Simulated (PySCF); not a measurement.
# C8H9NSi at 2 levels of theory: results, times and hardware

C8H9NSi (SMILES Nc1cccc2c1C=C[SiH2]2) has 19 atoms, and is taken here as neutral and with spin multiplicity 1. An NMR calculation at the PBE0/pcSseg-1 level (222 basis functions) took 1.8 min in PySCF, on 1 thread of an Intel Xeon at 2.5 GHz.

Neighbour distances include: Si–C 1.87 to 1.88 Å, C–N 1.38 Å, C–C 1.35 to 1.47 Å, Si–H 1.50 Å. NMR calculations, run with PySCF 2.14.0 (with in-house routines). Settings: pcSseg-1 (222 functions); density fitting. Each one ran with 1 thread of an Intel Xeon at 2.5 GHz.

| Method | Mean C shielding (ppm) | Mean H shielding (ppm) | HOMO–LUMO gap (eV) | Wall time | Notes |
| --- | --- | --- | --- | --- | --- |
| PBE | 46.7 | 25.59 | 2.78 | 3.1 min |  |
| PBE0 | 48.0 | 25.30 | 4.47 | 1.8 min | continuum solvent, dimethylsulfoxide |

No cost ratio is given, since the runs differ in settings.

Each time is the wall time of a single run on a shared host, where other jobs can slow it. Results belong to these settings; their convergence is not shown here.
